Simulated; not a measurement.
# What PBE and PBE0 cost for CrN2H4O2

CrN2H4O2 has 9 atoms, and is taken here as neutral and with spin multiplicity 3, which need not be its ground state. A run at the PBE0-D4/def2-TZVP level (193 basis functions) needed 12 s, on 4 threads of an AMD EPYC 7B13 (Zen 3).

Neighbour distances: Cr–O 1.77 Å, Cr–N 1.60 Å, O–H 0.97 Å, N–H 1.02 Å. Single points, run with an electronic-structure code. Settings: def2-TZVP (193 functions); unrestricted; no search from other starts. Each one ran with 4 threads of an AMD EPYC 7B13 (Zen 3).
- PBE-D4 (started from an earlier run): 4.0 s; energy −1306.41315 hartree
- r²SCAN-D4 (started from an earlier run): 15 s; energy −1306.74211 hartree
- PBE0-D4: 12 s; energy −1306.34978 hartree

No ratio to PBE-D4 is drawn for r²SCAN-D4 or PBE0-D4, because of different settings or a start from an earlier run.

The PBE0-D4 run was launched with `dft run in.yaml --threads 4 --pin off --events-out ev --progress --plain --max-ram 3916MiB`.

Times are wall-clock times, each measured once on a shared host, where other jobs can slow it. The program was a development build of December 2026, and later builds may differ in speed. Results belong to these settings; their convergence is not shown here.
